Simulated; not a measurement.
# Timings for MnSi32C32: PBE, HSE06 and more

The system is a supercell of composition MnSi32C32 with a charge of +1 per cell. A run at the HSE06 level (65 atoms, 1×1×1 shifted k mesh) needed 6.1 min, on 7 threads of an Arm Neoverse V2. Every run below took under ten minutes.

Cell: 65 atoms, edges of 8.714 Å, angles of 90°, 10.18 Å³ per atom. Single points with forces and populations, run with an electronic-structure code. Settings: spin-polarised.
- PBE (plane waves to 420 eV with PAW; 1×1×1 shifted mesh; symmetry off; also analysis of states): 6.3 s on one NVIDIA H100 GPU and 2 threads of an AMD EPYC 7R13 (Zen 3); gap 0.26 eV, largest force 0.186 eV/Å, net moment 4.00 μB
- PBEsol (plane waves to 420 eV with PAW; 3×3×3 mesh): 27 s on one NVIDIA H100 GPU and 2 threads of an AMD EPYC 7R13 (Zen 3); no gap, largest force 0.237 eV/Å, net moment 4.00 μB
- r²SCAN (plane waves to 500 eV with PAW; 1×1×1 shifted mesh; symmetry off; also analysis of states): 54 s on 7 threads of an Arm Neoverse V2; gap 0.45 eV, largest force 0.299 eV/Å, net moment 4.00 μB
- HSE06 (plane waves to 420 eV with PAW; 1×1×1 shifted mesh; symmetry off; also analysis of states): 6.1 min on 7 threads of an Arm Neoverse V2; largest force 0.292 eV/Å

No ratio to PBE is drawn for r²SCAN or HSE06, since the runs differ in hardware or settings. At one k point in this cell, the results of HSE06 may be off.

The HSE06 run was launched with `dft run in.yaml --threads 7 --pin off --max-ram 26600MiB --runs-dir r --events-out ev --progress --plain`.

Each time is the wall time of a single run on a shared host, where other jobs can slow it. Other jobs may have used the GPU too. The program was a development build of December 2026, and later builds may differ in speed. With spin, its times can include a search for a lower state. Gaps lie between the cell's highest filled and lowest empty level on the k mesh. The 1×1×1 mesh is coarse, and a denser one would cost more. Results belong to these settings; their convergence is not shown here.
